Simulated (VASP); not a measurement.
# How long does HSE06 take for CrGa?

The system is a crystal of composition CrGa. A run at the HSE06 level (2 atoms, 4×4×4 k mesh) needed 9.3 min in VASP, with 1 MPI rank on an AMD EPYC 7R13 (Zen 3). Every run below took under ten minutes.

Cell: 2 atoms, space group Pm-3m, edges of 2.994 Å, angles of 90°, 13.42 Å³ per atom. Single point with populations, computed with VASP 6.6.1. Settings: plane waves to 400 eV with PAW (Cr_pv, Ga_d); a 4×4×4 k mesh; spin-polarised. HSE06 took 9.3 min with 1 MPI rank on an AMD EPYC 7R13 (Zen 3). Result: no gap, pressure 3.8 GPa, net moment 2.56 μB.

The time of HSE06 includes a first step with PBE, which took 7.2 s.

Another cell: 4 atoms, space group Pm-3m, edges of 2.872, 2.872 and 5.745 Å, angles of 90°, 11.85 Å³ per atom. Single point with populations, computed with VASP 6.6.1. Settings: plane waves to 500 eV with PAW (Cr_pv, Ga_d); a 5×5×3 k mesh; spin-polarised. PBE took 32 s with 1 MPI rank on an AMD EPYC 7R13 (Zen 3). Result: no gap, pressure 26.8 GPa.

A busy host probably lengthened the run of PBE.

Each step of the HSE06 run was launched with `mpirun -np 1 vasp_std > vasp.out`.

Times are wall-clock times, each measured once on a host shared with other jobs, which makes it rough. The 4×4×4 mesh is coarse, and a denser one would cost more. Results belong to these settings; their convergence is not shown here.
